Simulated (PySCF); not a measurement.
# How long does PBE0 take for C7H6S?

C7H6S (SMILES SC1c2ccccc21) has 14 atoms, and is taken here as neutral and with spin multiplicity 1. An NMR calculation at the PBE0/pcSseg-1 level (173 basis functions) needed 45 s in PySCF, on 1 thread of an Intel Xeon Platinum 8175M (Skylake).

Neighbour distances: C–S 1.82 Å, C–C 1.36 to 1.48 Å, S–H 1.33 Å, C–H 1.08 Å. NMR calculations with field gradients, computed with PySCF 2.14.0 (with in-house routines). Settings: pcSseg-1 (173 functions); density fitting. Each one ran with 1 thread of an Intel Xeon Platinum 8175M (Skylake).

| Method | Mean C shielding (ppm) | Mean H shielding (ppm) | HOMO–LUMO gap (eV) | Wall time | Notes |
| --- | --- | --- | --- | --- | --- |
| PW91 | 65.4 | 25.76 | 3.86 | 77 s | also a triplet excitation |
| PBE0 | 69.5 | 25.70 | 5.98 | 45 s |  |

No ratio is drawn from the two times, since the runs differ in settings.

Times are wall-clock times, each measured once on a shared host, where other jobs can slow it. Results belong to these settings; their convergence is not shown here.
